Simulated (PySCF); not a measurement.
Timings for C5H14As2: PBE0 and B3LYP

C5H14As2 (SMILES CC(C)[AsH]CC[AsH2]) has 21 atoms, and is taken here as neutral and with spin multiplicity 1. An NMR calculation at the B3LYP/pcSseg-1 level (237 basis functions) needed 2.9 min in PySCF, on 1 thread of an Intel Xeon at 2.5 GHz. Every run below took under five minutes.

Neighbour distances: C–As 1.99 Å, C–C 1.52 Å, As–H 1.53 Å, C–H 1.10 to 1.11 Å. NMR calculations, run with PySCF 2.14.0 (with in-house routines). Settings: pcSseg-1 (237 functions); density fitting. Hardware for each run: 1 thread of an Intel Xeon at 2.5 GHz.

Method  Mean C shielding (ppm)  Mean H shielding (ppm)  HOMO–LUMO gap (eV)  Wall time  Notes
B3LYP   153.8                   29.60                   6.50                2.9 min
PBE0    160.8                   29.39                   7.01                2.7 min    continuum solvent, water

No cost ratio is given, since the runs differ in settings.

Each time is the wall time of a single run on a shared host, where other jobs can slow it. Results belong to these settings; their convergence is not shown here.
